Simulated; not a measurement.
# C6H7F: results and run times by method

C6H7F (SMILES C=C1CC(=CF)C1) has 14 atoms, and is taken here as neutral and with spin multiplicity 1. A run at the r²SCAN-D4/def2-SVP level (133 basis functions) needed 1.8 s, on 4 threads of an Arm Neoverse V1. Every run below took under ten seconds.

Neighbour distances: C–F 1.35 Å, C–C 1.31 to 1.51 Å, C–H 1.08 to 1.09 Å. Single points, run with an electronic-structure code. Each run used 4 threads of an Arm Neoverse V1.
- r²SCAN-D4 (def2-SVP, 133 functions; no search from other starts): 1.8 s; energy −332.17390 hartree
- HF (STO-3G, 42 functions): 0.16 s; energy −326.44697 hartree

No ratio is drawn from the two times, since the runs differ in settings.

The r²SCAN-D4/def2-SVP run was launched with `dft run input.yaml --threads 4 --pin off --max-ram 7830MiB --events-out events.jsonl --progress --plain --runs-dir runs`.

Each time is the wall time of a single run on a host shared with other jobs, which makes it rough. The times of the program are those of a development build of December 2026. Unless noted, its times include a search for a lower state from other starts. The results hold for the settings shown, and need not be converged.
